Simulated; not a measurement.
# LaPdCd2: results and run times by method

The system is a crystal of composition LaPdCd2. A relaxation of cell and atoms at the r²SCAN level (8 atoms, 8×8×4 k mesh) needed 33 s, on 8 threads of an AMD EPYC 9R45 (Zen 5). Every run below took under a minute.

Starting cell: 8 atoms, space group Cmcm, edges of 5.540, 5.540 and 8.465 Å, angles of 90°, 90° and 133.6°, 23.51 Å³ per atom. Relaxations of cell and atoms, computed with an electronic-structure code. Further output: fields on a grid. Settings: an 8×8×4 k mesh; no spin polarisation.

| Method | Basis | Relaxed volume (Å³/atom) | Gap (eV) | Wall time | Hardware |
| --- | --- | --- | --- | --- | --- |
| PBE | PAW, 420 eV | 23.75 | none | 54 s | 8 threads, Arm Neoverse V1 |
| PBEsol | PAW, 420 eV | 22.40 | none | 57 s | 8 threads, Arm Neoverse V1 |
| r²SCAN | PAW, 500 eV | 23.22 | none | 33 s | 8 threads, AMD EPYC 9R45 (Zen 5) |

No ratio to PBE is drawn for r²SCAN, since the runs differ in hardware and settings.

The r²SCAN run was launched with `dft run input.yaml --threads 8 --pin off --max-ram 14336MiB --backend cpu --events-out ev --progress --plain --runs-dir out`.

Times are wall-clock times, each measured once on a host shared with other jobs, which makes it rough. The times of the program are those of a development build of December 2026. The results hold for the settings shown, and need not be converged.
